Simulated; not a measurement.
# TiSi6 at 9 levels of theory: results, times and hardware

TiSi6 has 7 atoms, and is taken here with a charge of +1 and with spin multiplicity 2. A run at the CCSD(T)/def2-SVP level (139 basis functions) needed 78 s, on 4 threads of an Arm Neoverse V2, building on an earlier run. Every run below took under five minutes.

Neighbour distances: Ti–Si 2.48 to 3.29 Å, Si–Si 2.38 to 2.56 Å. Single points, computed with an electronic-structure code. Settings: unrestricted; no search from other starts. Hardware for each run: 4 threads of an Arm Neoverse V2.

| Method | Basis | Energy (hartree) | Correlation energy (hartree) | Wall time | Notes |
| --- | --- | --- | --- | --- | --- |
| PBE-D4 | def2-TZVP (267 functions) | −2585.15692 | – | 16 s | started from an earlier run |
| revPBE-D4 | def2-TZVP (267 functions) | −2585.81663 | – | 17 s | started from an earlier run |
| r²SCAN-D4 | def2-TZVP (267 functions) | −2586.01778 | – | 48 s | started from an earlier run |
| HF | 6-31G (105 functions) | −2581.27782 | – | 9.5 s |  |
| B3LYP-D4 | 6-31G (105 functions) | −2585.93097 | – | 13 s |  |
| PBE0-D4 | def2-TZVP (267 functions) | −2585.28475 | – | 2.2 min | started from an earlier run |
| MP2 | def2-TZVP (267 functions) | −2582.67296 | −0.98170 | 49 s | 35 frozen orbitals; started from an earlier run |
| RPA@PBE | def2-TZVP (267 functions) | −2583.20564 | −1.69225 | 25 s | 35 frozen orbitals; started from an earlier run |
| CCSD(T) | def2-SVP (139 functions) | −2581.88667 | −0.91200 | 78 s | 35 frozen orbitals; started from an earlier run |

With matching settings and hardware, B3LYP-D4/6-31G took about 1.3 times as long as HF/6-31G. No ratio to HF/6-31G is drawn for the other higher levels, since the runs differ in settings. ⟨S²⟩ of the unrestricted determinant reaches 1.97, against 0.75 for a pure spin state. The T1 diagnostic reaches 0.076, so coupled cluster is less dependable here than usual.

The CCSD(T)/def2-SVP run was launched with `dft run in.yaml --threads 4 --pin off --events-out ev --progress --plain --max-ram 4787MiB`.

Times are wall-clock times, each measured once on a host shared with other jobs, which makes it rough. The program was a development build of December 2026, and later builds may differ in speed. Results belong to these settings; their convergence is not shown here.
